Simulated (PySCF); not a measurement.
# Timings for C9H15F: ωB97X-D and B3LYP

C9H15F (SMILES C=C(CF)C(C)C1CC1C) has 25 atoms, and is taken here as neutral and with spin multiplicity 1. A run at the B3LYP/def2-SVP level (215 basis functions) needed 18 s in PySCF, on 1 thread of an Arm Neoverse V2. Every run below took under a minute.

Neighbour distances: C–F 1.37 Å, C–C 1.32 to 1.53 Å, C–H 1.07 to 1.10 Å. NMR calculation, computed with PySCF 2.14.0 (with in-house routines). Settings: 6-31G* (170 functions); density fitting. ωB97X-D took 34 s on 1 thread of an Arm Neoverse V2. Result: mean C shielding 146.1 ppm, mean H shielding 30.35 ppm, HOMO–LUMO gap 11.45 eV.

The geometry is the same as above. Single point, run with PySCF 2.14.0 (with in-house routines). Settings: def2-SVP (215 functions); density fitting. B3LYP took 18 s on 1 thread of an Arm Neoverse V2. Result: energy −451.44379 hartree, HOMO–LUMO gap 7.23 eV, dipole 2.19 D.

Times are wall-clock times, each measured once on a shared host, where other jobs can slow it. The results hold for the settings shown, and need not be converged.
